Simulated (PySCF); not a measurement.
# How long does PBE0 take for CFLiOS?

CFLiOS has 5 atoms, and is taken here as neutral and with spin multiplicity 1. An NMR calculation at the PBE0/pcSseg-2 level (172 basis functions) finished in 26 s in PySCF, on 1 thread of an Arm Neoverse N1.

Neighbour distances: C–S 1.54 Å, C–O 1.16 Å, Li–F 1.58 Å, Li–O 1.97 Å. TDDFT calculation with polarisability, computed with PySCF 2.14.0 (with in-house routines). Settings: def2-TZVPD (180 functions); density fitting. CAM-B3LYP (6 singlets and 2 triplets) took 25 s on 1 thread of an Arm Neoverse N1. Result: lowest singlet excitation 5.37 eV, HOMO–LUMO gap 7.86 eV.

The geometry is the same as above. NMR calculation with field gradients, run with PySCF 2.14.0 (with in-house routines). Settings: pcSseg-2 (172 functions); density fitting. PBE0 took 26 s on 1 thread of an Arm Neoverse N1. Result: mean C shielding 22.1 ppm, HOMO–LUMO gap 5.12 eV.

Times are wall-clock times, each measured once on a shared host, where other jobs can slow it. The results hold for the settings shown, and need not be converged.
